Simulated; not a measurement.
# C6H16N6S2Ti at 7 levels of theory: results, times and hardware

C6H16N6S2Ti has 31 atoms, and is taken here with a charge of +1 and with spin multiplicity 2. A run at the RPA@PBE/def2-SVP level (315 basis functions) finished in 9.0 s, on one NVIDIA H100 GPU and 2 threads of an AMD EPYC 7R13 (Zen 3), building on an earlier run.

Neighbour distances include: Ti–N 1.95 to 2.29 Å, C–S 1.58 Å, C–N 1.21 to 1.48 Å, C–C 1.52 Å. Single points, computed with an electronic-structure code. Settings: unrestricted; no search from other starts. Each one ran with one NVIDIA H100 GPU and 2 threads of an AMD EPYC 7R13 (Zen 3).

| Method | Basis | Energy (hartree) | Correlation energy (hartree) | Wall time | Notes |
| --- | --- | --- | --- | --- | --- |
| PBE-D4 | def2-SVP (315 functions) | −2210.64420 | – | 8.5 s | started from an earlier run |
| r²SCAN-D4 | def2-TZVP (587 functions) | −2212.48917 | – | 8.0 s | density fitting; started from an earlier run |
| HF | STO-3G (112 functions) | −2182.49076 | – | 6.0 s |  |
| PBE0-D4 | def2-SVP (315 functions) | −2210.75860 | – | 9.0 s | started from an earlier run |
| PBE-QIDH | def2-TZVP (587 functions) | −2211.32606 | – | 14 s | 27 frozen orbitals; density fitting; started from an earlier run |
| MP2 | def2-SVP (315 functions) | −2208.29431 | −2.34017 | 7.0 s | 27 frozen orbitals; started from an earlier run |
| RPA@PBE | def2-SVP (315 functions) | −2209.49860 | −3.75084 | 9.0 s | 27 frozen orbitals; started from an earlier run |

No ratio to PBE-D4/def2-SVP is drawn for the higher levels, because of different settings or a start from an earlier run.

The RPA@PBE/def2-SVP run was launched with `dft run in.yaml --threads 2 --pin off --events-out ev --progress --plain --max-ram 31744MiB --backend cuda --devices 0, --max-vram 18GiB`.

Times are wall-clock times, each measured once on a shared host, where other jobs can slow it. Other jobs may have used the GPU too. The program was a development build of December 2026, and later builds may differ in speed. The results hold for the settings shown, and need not be converged.
